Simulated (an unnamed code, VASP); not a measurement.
# CoOCl: results and run times by method

The system is a crystal of composition CoOCl. A run at the r²SCAN level (12 atoms, 3×6×3 k mesh) took 75 min in VASP, with 1 MPI rank on an AMD EPYC (Zen 5).

Cell: 12 atoms, space group Pmmn, edges of 8.612, 3.278 and 8.612 Å, angles of 90°, 129.5° and 90°, 15.64 Å³ per atom. Single point with forces, stress and populations, run with VASP 6.6.1. Settings: plane waves to 660 eV with PAW (Cl, Co, O); a 3×6×3 k mesh; spin-polarised. r²SCAN took 75 min with 1 MPI rank on an AMD EPYC (Zen 5). Result: gap 0.69 eV, pressure −0.4 GPa, largest force 0.705 eV/Å.

The forces show that the atoms are well away from equilibrium. The time of r²SCAN includes a first step with PBE, which took 13 min.

Another cell: 6 atoms, space group Pmmn, edges of 3.675, 3.277 and 7.786 Å, angles of 90°, 15.63 Å³ per atom. Single point with forces and stress, computed with the unnamed code. Settings: plane waves to 420 eV with PAW; a 5×6×3 k mesh; no spin polarisation; PBE. Result: no gap, pressure −7.8 GPa, largest force 1.095 eV/Å.

The forces show that the atoms are well away from equilibrium.

Each step of the r²SCAN run was launched with `mpirun -np 1 vasp_std > vasp.out`.

Times are wall-clock times, each measured once on a host shared with other jobs, which makes it rough. The unnamed code was a development build of December 2026. Gaps are read on the k mesh, which can miss the band edges. Results belong to these settings; their convergence is not shown here.
